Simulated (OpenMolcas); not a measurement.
# Timings for C4H11N: PBE, B3LYP and more

C4H11N (SMILES CC(C)CN) has 16 atoms, and is taken here as neutral and with spin multiplicity 3, which need not be its ground state. A run at the B3LYP/6-31G* level (92 basis functions) took 1.8 min in OpenMolcas, on 1 thread of an Arm Neoverse V1. Every run below took under five minutes.

Neighbour distances: C–N 1.45 Å, C–C 1.52 to 1.53 Å, N–H 1.01 Å, C–H 1.09 to 1.10 Å. Single points, computed with OpenMolcas 26.06. Settings: 6-31G* (92 functions); unrestricted. Each one ran with 1 thread of an Arm Neoverse V1.

| Method | Energy (hartree) | Dipole (D) | Wall time |
| --- | --- | --- | --- |
| BLYP | −213.41156 | 1.64 | 2.2 min |
| PBE | −213.24492 | 1.74 | 2.1 min |
| M06-L | −213.49746 | 1.93 | 3.2 min |
| r²SCAN | −213.40237 | 2.07 | 3.0 min |
| HF | −212.06249 | 2.30 | 16 s |
| B3LYP | −213.54418 | 1.87 | 1.8 min |
| BHLYP | −213.39248 | 2.04 | 1.8 min |
| PBE0 | −213.27768 | 1.98 | 1.8 min |

With matching settings and hardware, r²SCAN took about 1.4 times as long as PBE, and PBE0 about 0.85 times. A ratio under one can come from fewer iterations or a quieter host. No ratio to PBE is drawn for M06-L or BHLYP, because of possibly different loads on the hosts.

The B3LYP run was launched with `pymolcas mol.input > mol.log`.

Times are wall-clock times, each measured once on a host shared with other jobs, which makes it rough. Results belong to these settings; their convergence is not shown here.
